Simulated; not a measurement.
# The cost of calculations on In2H6S2

In2H6S2 has 10 atoms, and is taken here as neutral and with spin multiplicity 1. A run at the r²SCAN-D4/def2-SVP level (118 basis functions) finished in 1.7 s, on 2 threads of an Intel Xeon Platinum 8488C (Sapphire Rapids). Every run below took under ten seconds.

Neighbour distances: In–In 3.07 Å, In–S 2.51 to 3.05 Å, In–H 1.72 to 1.73 Å, S–H 1.32 to 1.33 Å. Single points, run with an electronic-structure code. Hardware for each run: 2 threads of an Intel Xeon Platinum 8488C (Sapphire Rapids).
- r²SCAN-D4 (def2-SVP, 118 functions; no search from other starts; core potential): 1.7 s; energy −1180.09792 hartree, HOMO–LUMO gap 3.38 eV
- HF (STO-3G, 78 functions): 1.1 s; energy −12155.56656 hartree

No ratio is drawn from the two times, since the runs differ in settings.

The r²SCAN-D4/def2-SVP run was launched with `dft run input.yaml --threads 2 --pin off --max-ram 5220MiB --events-out events.jsonl --progress --plain --runs-dir runs`.

Each time is the wall time of a single run on a host shared with other jobs, which makes it rough. The times of the program are those of a development build of December 2026. Unless noted, its times include a search for a lower state from other starts. Results belong to these settings; their convergence is not shown here.
